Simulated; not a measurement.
# Si2NH6OBr: results and run times by method

Si2NH6OBr (SMILES O[SiH2]N[SiH2]Br) has 11 atoms, and is taken here as neutral and with spin multiplicity 1. A run at the CCSD(T)/def2-SVP level (126 basis functions) finished in 18 s, on 2 threads of an Intel Xeon Platinum 8259CL (Cascade Lake).

Neighbour distances include: Si–Br 2.27 Å, Si–O 1.66 Å, Si–N 1.73 to 1.76 Å, Si–H 1.48 to 1.49 Å. Single points, run with an electronic-structure code. Each one ran with 2 threads of an Intel Xeon Platinum 8259CL (Cascade Lake).
- MP2 (def2-TZVPP, 278 functions; 21 frozen orbitals): 12 s; energy −3284.30885 hartree, correlation energy −0.97185 hartree
- CCSD(T) (def2-SVP, 126 functions; 21 frozen orbitals): 18 s; energy −3283.48265 hartree, correlation energy −0.84272 hartree

No cost ratio is given, since the runs differ in settings.

Another geometry was used too. Neighbour distances include: Si–Br 2.21 Å, Si–O 1.62 Å, Si–N 1.71 to 1.74 Å, Si–H 1.45 to 1.46 Å. Single point, run with an electronic-structure code. Settings: def2-SVP (126 functions); no search from other starts. r²SCAN-D4 took 2.2 s on 2 threads of an Intel Xeon Platinum 8259CL (Cascade Lake). Result: energy −3286.13266 hartree, HOMO–LUMO gap 6.58 eV.

The CCSD(T)/def2-SVP run was launched with `dft run input.yaml --threads 2 --pin off --max-ram 5220MiB --events-out events.jsonl --progress --plain --runs-dir runs`.

Each time is the wall time of a single run on a host shared with other jobs, which makes it rough. The program was a development build of December 2026, and later builds may differ in speed. Unless noted, its times include a search for a lower state from other starts. The results hold for the settings shown, and need not be converged.
